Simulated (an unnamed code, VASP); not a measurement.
# The cost of calculations on KFe2S2

The system is a crystal of composition KFe2S2. A relaxation of cell and atoms at the r²SCAN level (5 atoms, 14×14×14 k mesh) took 13 min in the unnamed code, on 1 thread of an Arm Neoverse N1.

Starting cell: 5 atoms, space group I4/mmm, edges of 6.914 Å, angles of 149.1°, 149.1° and 44.2°, 17.35 Å³ per atom. Relaxation of cell and atoms, computed with the unnamed code. Settings: plane waves to 500 eV with PAW; a 14×14×14 k mesh; no spin polarisation. r²SCAN took 13 min on 1 thread of an Arm Neoverse N1. Result: relaxed volume 16.88 Å³/atom, no gap.

The cell is the same as at the start above. Single point with forces and stress, computed with VASP 6.6.1. Settings: plane waves to 520 eV with PAW (Fe, K_sv, S); a 6×6×6 k mesh; no spin polarisation; PBE. Result: no gap, pressure 0.4 GPa, largest force 0.041 eV/Å.

The r²SCAN run was launched with `dft run input.yaml --threads 1 --pin off --max-ram 2560MiB --backend cpu --events-out ev --progress --plain --runs-dir out`.

Times are wall-clock times, each measured once on a shared host, where other jobs can slow it. The unnamed code was a development build of December 2026, and later builds may differ in speed. Results belong to these settings; their convergence is not shown here.
